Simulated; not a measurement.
# The cost of calculations on LaHO2

The system is a crystal of composition LaHO2. A relaxation of cell and atoms at the r²SCAN+rVV10 level (8 atoms, 8×8×8 k mesh) finished in 63 s, on 2 threads of an AMD EPYC 7R13 (Zen 3).

Starting cell: 8 atoms, space group I-42d, edges of 5.999 Å, angles of 136.8°, 136.8° and 62.8°, 12.50 Å³ per atom. Relaxation of cell and atoms, computed with an electronic-structure code. Settings: plane waves to 500 eV with PAW; an 8×8×8 k mesh; no spin polarisation. r²SCAN+rVV10 took 63 s on 2 threads of an AMD EPYC 7R13 (Zen 3). Result: relaxed volume 12.58 Å³/atom, gap 2.14 eV.

Starting cell: 8 atoms, space group I-42d, edges of 5.762 Å, angles of 130.9°, 130.9° and 72°, 13.36 Å³ per atom. Relaxation of cell and atoms, computed with an electronic-structure code. Settings: plane waves to 420 eV with PAW; a 6×6×6 k mesh; no spin polarisation. PBEsol took 45 s on 2 threads of an AMD EPYC 7R13 (Zen 3). Result: relaxed volume 12.50 Å³/atom, gap 1.76 eV.

The r²SCAN+rVV10 run was launched with `dft run input.yaml --threads 2 --pin off --max-ram 29491MiB --backend cpu --events-out ev --progress --plain --runs-dir out`.

Times are wall-clock times, each measured once on a host shared with other jobs, which makes it rough. The program was a development build of December 2026, and later builds may differ in speed. Gaps are read on the k mesh, which can miss the band edges. The results hold for the settings shown, and need not be converged.
